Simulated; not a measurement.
# What PBE and CCSD(T) cost for C4H2

C4H2 has 6 atoms, and is taken here with a charge of +1 and with spin multiplicity 2. A run at the CCSD(T)/def2-TZVPP level (152 basis functions) took 72 s, on 2 threads of an Arm Neoverse V1. Every run below took under five minutes.

Neighbour distances: C–C 1.39 to 1.87 Å, C–H 1.08 Å. Single points, computed with an electronic-structure code. Settings: unrestricted. Each run used 2 threads of an Arm Neoverse V1.

| Method | Basis | Energy (hartree) | Correlation energy (hartree) | Wall time | Notes |
| --- | --- | --- | --- | --- | --- |
| PBE-D4 | def2-TZVPP (152 functions) | −152.89338 | – | 3.9 s |  |
| r²SCAN-D4 | def2-TZVPP (152 functions) | −152.99276 | – | 8.5 s |  |
| B3LYP-D4 | def2-TZVPP (152 functions) | −153.08625 | – | 3.8 s |  |
| PBE0-D4 | def2-TZVPP (152 functions) | −152.89566 | – | 3.8 s |  |
| ωB97M-V | def2-TZVPP (152 functions) | −153.02585 | – | 22 s |  |
| B2PLYP | def2-TZVPP (152 functions) | −152.94688 | – | 11 s | 4 frozen orbitals |
| MP2 | def2-QZVPP (288 functions) | −152.70561 | −0.56063 | 32 s | 4 frozen orbitals |
| CCSD(T) | def2-TZVPP (152 functions) | −152.73732 | −0.59857 | 72 s | 4 frozen orbitals |

No ratio to PBE-D4/def2-TZVPP is drawn for the higher levels, because of different settings or searches for a lower state. ⟨S²⟩ of the unrestricted determinant reaches 0.91, against 0.75 for a pure spin state. The T1 diagnostic reaches 0.086, so coupled cluster is less dependable here than usual.

The CCSD(T)/def2-TZVPP run was launched with `dft run in.yaml --threads 2 --pin off --events-out ev --progress --plain --max-ram 4352MiB`.

Each time is the wall time of a single run on a host shared with other jobs, which makes it rough. The program was a development build of December 2026, and later builds may differ in speed. Unless noted, its times include a search for a lower state from other starts. Results belong to these settings; their convergence is not shown here.
